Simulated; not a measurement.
# The cost of calculations on MnO2

The system is a crystal of composition MnO2. A run at the r²SCAN level (12 atoms, 2×6×4 k mesh) took 2.2 min, on 1 thread of an Arm Neoverse V2.

Cell: 12 atoms, space group Pnma, edges of 9.273, 2.864 and 4.522 Å, angles of 90°, 10.01 Å³ per atom. Single points with forces, stress and populations, computed with an electronic-structure code. Settings: a 2×6×4 k mesh; spin-polarised.

| Method | Basis | Gap (eV) | Pressure (GPa) | Largest force (eV/Å) | Net moment (μB) | Wall time | Hardware |
| --- | --- | --- | --- | --- | --- | --- | --- |
| PBE | PAW, 420 eV | 0.56 | 3.5 | 0.206 | 12.00 | 23 s | 1 thread, Intel Xeon Platinum 8581C (Emerald Rapids) |
| r²SCAN | PAW, 500 eV | 1.59 | −2.6 | 0.239 | 12.00 | 2.2 min | 1 thread, Arm Neoverse V2 |

No cost ratio is given, since the runs differ in hardware and settings.

The r²SCAN run was launched with `dft run input.yaml --threads 1 --pin off --max-ram 3072MiB --backend cpu --events-out ev --progress --plain --runs-dir out`.

Each time is the wall time of a single run on a shared host, where other jobs can slow it. The times of the program are those of a development build of December 2026. Gaps are read on the k mesh, which can miss the band edges. Some runs may not have reached the lowest state. Results belong to these settings; their convergence is not shown here.
